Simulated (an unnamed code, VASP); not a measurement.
# Timings for Ca2ZrSe4: PBEsol and r²SCAN

The system is a crystal of composition Ca2ZrSe4. A relaxation of cell and atoms at the r²SCAN+rVV10 level (7 atoms, 6×6×4 k mesh) finished in 2.7 min in the unnamed code, on 4 threads of an Arm Neoverse V2.

Starting cell: 7 atoms, space group C2/m, edges of 7.105, 7.105 and 7.589 Å, angles of 117°, 117° and 32.5°, 25.89 Å³ per atom. Relaxation of cell and atoms, run with the unnamed code. Further output: fields on a grid. Settings: plane waves to 500 eV with PAW; a 6×6×4 k mesh; no spin polarisation. r²SCAN+rVV10 took 2.7 min on 4 threads of an Arm Neoverse V2. Result: relaxed volume 26.55 Å³/atom, gap 0.91 eV.

The cell is the same as at the start above. Single point with forces, stress and fields on a grid, run with VASP 6.6.1. Settings: plane waves to 500 eV with PAW (Ca_sv, Se, Zr_sv); a 6×6×4 k mesh; no spin polarisation; PBEsol. Result: gap 0.51 eV, pressure 0.2 GPa, largest force 0.018 eV/Å.

The r²SCAN+rVV10 run was launched with `dft run input.yaml --threads 4 --pin off --max-ram 4608MiB --backend cpu --events-out ev --progress --plain --runs-dir out`.

Times are wall-clock times, each measured once on a shared host, where other jobs can slow it. The unnamed code was a development build of December 2026, and later builds may differ in speed. Gaps are read on the k mesh, which can miss the band edges. The results hold for the settings shown, and need not be converged.
